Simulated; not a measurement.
# How long does PBE0-DH take for SiSClF2?

SiSClF2 has 5 atoms, and is taken here with a charge of −1 and with spin multiplicity 1. A run at the PBE0-DH/6-31G* level (82 basis functions) took 2.8 s, on 4 threads of an Arm Neoverse V1. Every run below took under ten seconds.

Neighbour distances: Si–Cl 2.02 Å, Si–S 2.09 Å, Si–F 1.58 Å. Single point with forces, run with an electronic-structure code. Settings: 6-31G* (82 functions). PBE0-DH (17 frozen orbitals) took 2.8 s on 4 threads of an Arm Neoverse V1. Result: energy −1347.10584 hartree.

Another geometry was used too. Neighbour distances: Si–Cl 1.98 Å, Si–S 2.08 Å, Si–F 1.57 to 1.59 Å. The geometry need not be a minimum. Single point, computed with an electronic-structure code. Settings: 6-31G* (82 functions). r²SCAN50-D4 took 6.0 s on 4 threads of an Arm Neoverse V1. Result: energy −1347.58115 hartree.

The PBE0-DH run was launched with `dft run in.yaml --threads 4 --pin off --events-out ev --progress --plain --max-ram 10444MiB`.

Each time is the wall time of a single run on a shared host, where other jobs can slow it. The times of the program are those of a development build of December 2026. Unless noted, its times include a search for a lower state from other starts. The results hold for the settings shown, and need not be converged.
